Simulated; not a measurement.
What HF and r²SCAN cost for C3H6Al2

C3H6Al2 has 11 atoms, and is taken here as neutral and with spin multiplicity 1. A run at the r²SCAN-D4/def2-SVP level (108 basis functions) took 2.5 s, on 2 threads of an Arm Neoverse V2. Every run below took under ten seconds.

Neighbour distances include: Al–Al 2.56 Å, Al–C 2.13 to 2.23 Å, C–C 1.26 to 1.36 Å, Al–H 1.58 to 1.59 Å. Single points, run with an electronic-structure code. Hardware for each run: 2 threads of an Arm Neoverse V2.

Method     Basis                     Energy (hartree)  Wall time  Notes
r²SCAN-D4  def2-SVP (108 functions)  −602.33001        2.5 s      no search from other starts
HF         STO-3G (39 functions)     −593.60177        0.18 s

No cost ratio is given, since the runs differ in settings.

The r²SCAN-D4/def2-SVP run was launched with:
    dft run input.yaml --threads 2 --pin off --max-ram 4350MiB --events-out events.jsonl --progress --plain --runs-dir runs

Times are wall-clock times, each measured once on a shared host, where other jobs can slow it. The program was a development build of December 2026, and later builds may differ in speed. Unless noted, its times include a search for a lower state from other starts. The results hold for the settings shown, and need not be converged.
